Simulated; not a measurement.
# How long does CCSD(T) take for BSi2H7O2?

BSi2H7O2 (SMILES BO[SiH2]O[SiH3]) has 12 atoms, and is taken here as neutral and with spin multiplicity 1. A run at the CCSD(T)/def2-SVP level (113 basis functions) needed 9.6 s, on 2 threads of an Intel Xeon Platinum 8375C (Ice Lake). Every run below took under ten seconds.

Neighbour distances: Si–O 1.64 to 1.68 Å, B–O 1.35 Å, Si–H 1.48 to 1.49 Å, B–H 1.21 to 1.22 Å. Single points, computed with an electronic-structure code. Each run used 2 threads of an Intel Xeon Platinum 8375C (Ice Lake).
- MP2 (def2-TZVPP, 275 functions; 13 frozen orbitals): 9.3 s; energy −757.44882 hartree, correlation energy −0.81514 hartree
- CCSD(T) (def2-SVP, 113 functions; 13 frozen orbitals): 9.6 s; energy −756.91305 hartree, correlation energy −0.71613 hartree

No ratio is drawn from the two times, since the runs differ in settings.

Another geometry was used too. Neighbour distances: Si–O 1.61 to 1.62 Å, B–O 1.31 Å, Si–H 1.46 Å, B–H 1.18 Å. Single point, run with an electronic-structure code. Settings: def2-SVP (113 functions); no search from other starts. r²SCAN-D4 took 1.6 s on 2 threads of an Intel Xeon Platinum 8375C (Ice Lake). Result: energy −758.15413 hartree, HOMO–LUMO gap 6.03 eV.

The CCSD(T)/def2-SVP run was launched with `dft run input.yaml --threads 2 --pin off --max-ram 5220MiB --events-out events.jsonl --progress --plain --runs-dir runs`.

Times are wall-clock times, each measured once on a host shared with other jobs, which makes it rough. The times of the program are those of a development build of December 2026. Unless noted, its times include a search for a lower state from other starts. Results belong to these settings; their convergence is not shown here.
